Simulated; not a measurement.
# The cost of calculations on Si18N23Se

The system is a supercell of composition Si18N23Se with a charge of −1 per cell. A run at the HSE06 level (42 atoms, 1×1×1 shifted k mesh) needed 52 s, on 7 threads of an Arm Neoverse V2. Every run below took under a minute.

Cell: 42 atoms, edges of 7.625, 7.625 and 8.731 Å, angles of 90°, 90° and 120°, 10.47 Å³ per atom. Single point with forces, populations and analysis of states, computed with an electronic-structure code. Settings: plane waves to 420 eV with PAW; a 1×1×1 shifted k mesh; no spin polarisation; symmetry off. HSE06 took 52 s on 7 threads of an Arm Neoverse V2. Result: gap 3.47 eV, largest force 0.312 eV/Å.

Starting cell: 42 atoms, edges of 7.625, 7.625 and 8.731 Å, angles of 90°, 90° and 120°, 10.47 Å³ per atom. Its atoms' positions may differ from those above. Relaxation of the atoms, run with an electronic-structure code. Further output: populations. Settings: plane waves to 420 eV with PAW; a 1×1×1 shifted k mesh; no spin polarisation; symmetry off. PBEsol took 38 s on 7 threads of an Arm Neoverse V2. Result: gap 2.34 eV.

The HSE06 run was launched with `dft run in.yaml --threads 7 --pin off --max-ram 13300MiB --runs-dir r --events-out ev --progress --plain`.

Times are wall-clock times, each measured once on a shared host, where other jobs can slow it. The program was a development build of December 2026, and later builds may differ in speed. Gaps lie between the cell's highest filled and lowest empty level on the k mesh. The 1×1×1 mesh is coarse, and a denser one would cost more. Results belong to these settings; their convergence is not shown here.
